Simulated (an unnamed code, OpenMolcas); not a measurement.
# What PBE cost for CH2BFS

CH2BFS has 6 atoms, and is taken here with a charge of −1 and with spin multiplicity 2.

Neighbour distances include: C–S 1.88 Å, B–S 1.74 Å, B–F 1.31 Å, B–C 1.53 Å. Single points, computed with OpenMolcas 26.06. Settings: aug-cc-pVDZ (114 functions); unrestricted. Each one ran with 1 thread of an Intel Xeon 6975P-C (Granite Rapids).

| Method | Energy (hartree) | Wall time |
| --- | --- | --- |
| PBE | −561.89141 | 90 s |
| SVWN5 | −559.60757 | 51 s |
| TPSS | −562.28957 | 2.1 min |
| r²SCAN | −562.13556 | 2.0 min |
| HF | −560.71854 | 21 s |

With matching settings and hardware, r²SCAN took about 1.3 times as long as PBE. The highest filled level lies above zero in at least one run, where the extra charge is then held only by the finite basis.

Another geometry was used too. Neighbour distances include: C–S 1.94 Å, B–S 1.75 Å, B–F 1.31 Å, B–C 1.53 Å. Single point, computed with the unnamed code. Settings: def2-TZVPD (178 functions); unrestricted; no search from other starts. PBE0 result: energy −561.98671 hartree.

The PBE0/def2-TZVPD run was launched with `dft run input.yaml --threads 2 --pin off --max-ram 4350MiB --events-out events.jsonl --progress --plain --runs-dir runs`.

Each time is the wall time of a single run on a shared host, where other jobs can slow it. Results belong to these settings; their convergence is not shown here.
